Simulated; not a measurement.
# The cost of calculations on C3H10OSi2

C3H10OSi2 (SMILES C[SiH](C=O)C[SiH3]) has 16 atoms, and is taken here as neutral and with spin multiplicity 1. A run at the CCSD(T)/def2-SVP level (142 basis functions) finished in 12 s, on 2 threads of an Intel Xeon 6975P-C (Granite Rapids). Every run below took under a minute.

Neighbour distances: Si–C 1.88 to 1.94 Å, C–O 1.21 Å, Si–H 1.49 to 1.50 Å, C–H 1.10 to 1.13 Å. Single points, computed with an electronic-structure code. Hardware for each run: 2 threads of an Intel Xeon 6975P-C (Granite Rapids).

| Method | Basis | Energy (hartree) | Correlation energy (hartree) | Wall time | Notes |
| --- | --- | --- | --- | --- | --- |
| MP2 | def2-TZVPP (348 functions) | −773.24406 | −0.99183 | 11 s | 14 frozen orbitals |
| CCSD(T) | def2-SVP (142 functions) | −772.72380 | −0.90182 | 12 s | 14 frozen orbitals |

No cost ratio is given, since the runs differ in settings.

Another geometry was used too. Neighbour distances: Si–C 1.89 to 1.92 Å, C–O 1.21 Å, Si–H 1.46 to 1.47 Å, C–H 1.09 to 1.11 Å. Single point, run with an electronic-structure code. Settings: def2-SVP (142 functions); no search from other starts. r²SCAN-D4 took 1.6 s on 2 threads of an Intel Xeon 6975P-C (Granite Rapids). Result: energy −774.04192 hartree, HOMO–LUMO gap 3.23 eV.

The CCSD(T)/def2-SVP run was launched with `dft run input.yaml --threads 2 --pin off --max-ram 5220MiB --events-out events.jsonl --progress --plain --runs-dir runs`.

Each time is the wall time of a single run on a host shared with other jobs, which makes it rough. The times of the program are those of a development build of December 2026. Unless noted, its times include a search for a lower state from other starts. Results belong to these settings; their convergence is not shown here.
